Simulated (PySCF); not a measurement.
C4H6FN at 2 levels of theory: results, times and hardware

C4H6FN (SMILES CC(F)C1C=N1) has 12 atoms, and is taken here as neutral and with spin multiplicity 1. A TDDFT calculation at the PBE0/def2-SVPD level (171 basis functions) needed 16 s in PySCF, on 1 thread of an Arm Neoverse V1. Every run below took under a minute.

Neighbour distances: C–F 1.39 Å, C–N 1.25 to 1.50 Å, C–C 1.45 to 1.52 Å, C–H 1.06 to 1.10 Å. TDDFT calculations with polarisability, run with PySCF 2.14.0 (with in-house routines). Settings: density fitting. Each one ran with 1 thread of an Arm Neoverse V1.

Method  Basis                      Lowest singlet excitation (eV)  HOMO–LUMO gap (eV)  Wall time  Notes
B97-D   pcseg-1 (114 functions)    4.93                            4.66                15 s       3 singlets; also fields on a grid
PBE0    def2-SVPD (171 functions)  5.02                            7.06                16 s       6 singlets and 2 triplets

No cost ratio is given, since the runs differ in settings.

Times are wall-clock times, each measured once on a shared host, where other jobs can slow it. The results hold for the settings shown, and need not be converged.
